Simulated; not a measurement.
# Timings for Li31NiF32: PBEsol and HSE06

The system is a supercell of composition Li31NiF32. A run at the HSE06 level (64 atoms, 1×1×1 shifted k mesh) took 5.5 min, on 7 threads of an Arm Neoverse V2. Every run below took under ten minutes.

Cell: 64 atoms, edges of 8.015 Å, angles of 90°, 8.05 Å³ per atom. Single point with forces, populations and analysis of states, run with an electronic-structure code. Settings: plane waves to 420 eV with PAW; a 1×1×1 shifted k mesh; spin-polarised; symmetry off. HSE06 took 5.5 min on 7 threads of an Arm Neoverse V2. Result: gap 4.21 eV, largest force 0.218 eV/Å, net moment 1.00 μB.

Starting cell: 64 atoms, edges of 8.015 Å, angles of 90°, 8.05 Å³ per atom. Its atoms' positions may differ from those above. Relaxation of the atoms, run with an electronic-structure code. Further output: populations. Settings: plane waves to 420 eV with PAW; a 1×1×1 shifted k mesh; spin-polarised; symmetry off. PBEsol took 68 s on 7 threads of an Arm Neoverse V2. Result: no gap, net moment 1.00 μB.

The HSE06 run was launched with `dft run in.yaml --threads 7 --pin off --max-ram 13300MiB --runs-dir r --events-out ev --progress --plain`.

Times are wall-clock times, each measured once on a shared host, where other jobs can slow it. The program was a development build of December 2026, and later builds may differ in speed. With spin, its times can include a search for a lower state. Gaps lie between the cell's highest filled and lowest empty level on the k mesh. The 1×1×1 mesh is coarse, and a denser one would cost more. Results belong to these settings; their convergence is not shown here.
